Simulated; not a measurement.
# How long does CCSD(T) take for MoNH3S2O?

MoNH3S2O (SMILES [NH2][Mo]([OH])(=[S])=[S]) has 8 atoms, and is taken here as neutral and with spin multiplicity 3, which need not be its ground state. A run at the CCSD(T)/def2-SVP level (110 basis functions) needed 56 s, on 2 threads of an Intel Xeon Platinum 8488C (Sapphire Rapids). Every run below took under five minutes.

Neighbour distances include: Mo–S 2.19 Å, Mo–O 1.86 Å, Mo–N 1.91 Å, O–H 0.97 Å. Single points, computed with an electronic-structure code. Settings: unrestricted; core potential. Hardware for each run: 2 threads of an Intel Xeon Platinum 8488C (Sapphire Rapids).

| Method | Basis | Energy (hartree) | Correlation energy (hartree) | Wall time | Notes |
| --- | --- | --- | --- | --- | --- |
| MP2 | def2-TZVPP (244 functions) | −995.13688 | −1.33260 | 54 s | 12 frozen orbitals |
| CCSD(T) | def2-SVP (110 functions) | −994.37500 | −1.03964 | 56 s | 12 frozen orbitals |

No cost ratio is given, since the runs differ in settings.

Another geometry was used too. Neighbour distances include: Mo–S 2.10 Å, Mo–O 1.87 Å, Mo–N 1.91 Å, O–H 0.96 Å. Single points with forces, run with an electronic-structure code. Settings: unrestricted. Each run used 4 threads of an Arm Neoverse V1.

| Method | Basis | Energy (hartree) | Dipole (D) | Wall time | Notes |
| --- | --- | --- | --- | --- | --- |
| PBE | ANO-RCC-VTZP (238 functions) | −4978.20013 | 2.53 | 2.4 min |  |
| B2PLYP | def2-SVP (110 functions) | −995.54410 | – | 21 s | 12 frozen orbitals; core potential |

No ratio is drawn from the two times, since the runs differ in settings.

Another geometry was used too. Neighbour distances include: Mo–S 2.11 Å, Mo–O 1.87 Å, Mo–N 1.90 Å, O–H 0.97 Å. Single point, computed with an electronic-structure code. Settings: def2-TZVPD (236 functions); unrestricted; core potential. PBE0 took 41 s on 2 threads of an Intel Xeon Platinum 8488C (Sapphire Rapids). Result: energy −996.10860 hartree.

The CCSD(T)/def2-SVP run was launched with `dft run input.yaml --threads 2 --pin off --max-ram 5220MiB --events-out events.jsonl --progress --plain --runs-dir runs`.

Times are wall-clock times, each measured once on a host shared with other jobs, which makes it rough. The program was a development build of December 2026, and later builds may differ in speed. Unless noted, its times include a search for a lower state from other starts. The results hold for the settings shown, and need not be converged.
